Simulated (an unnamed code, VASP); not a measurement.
# What PBE and PBE0 cost for CuS

The system is a crystal of composition CuS. A run at the PBE0-D4 level (2 atoms, 5×5×5 k mesh) took 24 min in VASP, with 1 MPI rank on an Intel Xeon Platinum 8375C (Ice Lake).

Cell: 2 atoms, space group Fm-3m, edges of 3.451 Å, angles of 60°, 14.53 Å³ per atom. Single points, computed with VASP 6.6.1. Settings: no spin polarisation.

| Method | Basis | k mesh | Gap (eV) | Pressure (GPa) | Wall time | Hardware | Notes |
| --- | --- | --- | --- | --- | --- | --- | --- |
| PBE | PAW (Cu, S), 520 eV | 4×4×4 | none | 0.4 | 5.1 s | 1 MPI rank, AMD EPYC 9R45 (Zen 5) |  |
| r²SCAN | PAW (Cu, S), 520 eV | 5×5×5 | none | −0.4 | 56 s | 1 MPI rank, AMD EPYC 7R43 (Zen 3) |  |
| PBE0-D4 | PAW (Cu, S), 520 eV | 5×5×5 | none | −5.3 | 24 min | 1 MPI rank, Intel Xeon Platinum 8375C (Ice Lake) | also fields on a grid |
| r²SCAN0 | PAW (Cu, S), 580 eV | 5×5×5 | none | −1.9 | 14 min | 1 MPI rank, Intel Xeon 6975P-C (Granite Rapids) |  |

No ratio to PBE is drawn for r²SCAN, PBE0-D4 or r²SCAN0, since the runs differ in hardware and settings. The times of r²SCAN, PBE0-D4 and r²SCAN0 include a first step with PBE, which took 10 s, 7.4 s and 4.3 s.

The starting cell is the same as above. Relaxations of cell and atoms, computed with the unnamed code. Settings: a 9×9×9 k mesh; no spin polarisation.

| Method | Basis | Relaxed volume (Å³/atom) | Gap (eV) |
| --- | --- | --- | --- |
| PBE | all-electron LAPW | 14.61 | none |
| r²SCAN | PAW, 500 eV | 14.34 | none |

Each step of the PBE0-D4 run was launched with `mpirun -np 1 vasp_std > vasp.out`.

Times are wall-clock times, each measured once on a shared host, where other jobs can slow it. The unnamed code was a development build of December 2026. The 4×4×4 mesh is coarse, and a denser one would cost more. The results hold for the settings shown, and need not be converged.
